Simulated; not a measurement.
# Timings for C2H3AlO: HF and r²SCAN

C2H3AlO (SMILES [CH+]=[C][O][AlH2]) has 7 atoms, and is taken here with a charge of +1 and with spin multiplicity 2. A run at the r²SCAN-D4/def2-SVP level (75 basis functions) took 4.2 s, on 1 thread of an Arm Neoverse V2. Every run below took under ten seconds.

Neighbour distances include: Al–O 1.68 Å, C–O 1.26 Å, C–C 1.22 Å, Al–H 1.56 Å. Single points, computed with an electronic-structure code. Settings: unrestricted. Each one ran with 1 thread of an Arm Neoverse V2.

| Method | Basis | Energy (hartree) | Wall time | Notes |
| --- | --- | --- | --- | --- |
| r²SCAN-D4 | def2-SVP (75 functions) | −394.97235 | 4.2 s | no search from other starts |
| HF | STO-3G (27 functions) | −389.14450 | 0.38 s |  |

No cost ratio is given, since the runs differ in settings. ⟨S²⟩ of the unrestricted determinant reaches 0.96, against 0.75 for a pure spin state.

The r²SCAN-D4/def2-SVP run was launched with `dft run input.yaml --threads 1 --pin off --max-ram 2610MiB --events-out events.jsonl --progress --plain --runs-dir runs`.

Times are wall-clock times, each measured once on a shared host, where other jobs can slow it. The program was a development build of December 2026, and later builds may differ in speed. Unless noted, its times include a search for a lower state from other starts. Results belong to these settings; their convergence is not shown here.
